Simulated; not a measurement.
# CH4ClGeNSi: results and run times by method

CH4ClGeNSi (SMILES N#C[SiH](Cl)[GeH3]) has 9 atoms, and is taken here as neutral and with spin multiplicity 1. A run at the CCSD(T)/def2-SVP level (116 basis functions) finished in 13 s, on 2 threads of an Intel Xeon 6975P-C (Granite Rapids). Every run below took under a minute.

Neighbour distances include: Ge–Si 2.37 Å, Si–Cl 2.07 Å, Si–C 1.86 Å, C–N 1.17 Å. Single points, run with an electronic-structure code. Each run used 2 threads of an Intel Xeon 6975P-C (Granite Rapids).

| Method | Basis | Energy (hartree) | Correlation energy (hartree) | HOMO–LUMO gap (eV) | Dipole (D) | Wall time | Notes |
| --- | --- | --- | --- | --- | --- | --- | --- |
| PBE0 | def2-TZVPD (253 functions) | −2921.40929 | – | 7.11 | 3.52 | 11 s | also forces |
| MP2 | def2-TZVPP (250 functions) | −2919.46000 | −0.90343 | – | – | 9.0 s | 21 frozen orbitals |
| CCSD(T) | def2-SVP (116 functions) | −2918.72000 | −0.80123 | – | – | 13 s | 21 frozen orbitals |

No ratio to PBE0/def2-TZVPD is drawn for MP2/def2-TZVPP or CCSD(T)/def2-SVP, since the runs differ in settings.

Another geometry was used too. Neighbour distances include: Ge–Si 2.34 Å, Si–Cl 2.01 Å, Si–C 1.87 Å, C–N 1.14 Å. Single point, run with an electronic-structure code. Settings: def2-SVP (116 functions); no search from other starts. r²SCAN-D4 took 1.6 s on 2 threads of an Intel Xeon 6975P-C (Granite Rapids). Result: energy −2921.30662 hartree, HOMO–LUMO gap 6.03 eV.

The CCSD(T)/def2-SVP run was launched with `dft run input.yaml --threads 2 --pin off --max-ram 5220MiB --events-out events.jsonl --progress --plain --runs-dir runs`.

Times are wall-clock times, each measured once on a shared host, where other jobs can slow it. The times of the program are those of a development build of December 2026. Unless noted, its times include a search for a lower state from other starts. Results belong to these settings; their convergence is not shown here.
